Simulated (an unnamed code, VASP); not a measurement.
Timings for LiBeH3: r²SCAN

The system is a crystal of composition LiBeH3. A relaxation of cell and atoms at the r²SCAN+rVV10 level (10 atoms, 10×10×4 k mesh) took 36 min in VASP, with 1 MPI rank on an Intel Xeon.

Starting cell: 10 atoms, space group Cmcm, edges of 4.266, 4.266 and 6.085 Å, angles of 90°, 90° and 146.9°, 6.06 Å³ per atom. Relaxation of cell and atoms, run with VASP 6.6.1. Settings: plane waves to 830 eV with PAW (Be, H, Li_sv); a 10×10×4 k mesh; no spin polarisation. r²SCAN+rVV10 took 36 min with 1 MPI rank on an Intel Xeon. Result: relaxed volume 6.11 Å³/atom, gap 2.23 eV.

The time of r²SCAN+rVV10 includes a first relaxation with PBE, which took 6.8 min.

Starting cell: 10 atoms, space group Cmcm, edges of 4.887, 4.887 and 6.739 Å, angles of 90°, 90° and 145.9°, 9.02 Å³ per atom. Relaxation of cell and atoms, computed with the unnamed code. Settings: plane waves to 420 eV with PAW; an 8×8×4 k mesh; no spin polarisation; PBEsol. Result: relaxed volume 6.06 Å³/atom, gap 1.79 eV.

Each step of the r²SCAN+rVV10 run was launched with:
    mpirun -np 1 vasp_std > vasp.out

Each time is the wall time of a single run on a host shared with other jobs, which makes it rough. Gaps are read on the k mesh, which can miss the band edges. Results belong to these settings; their convergence is not shown here.
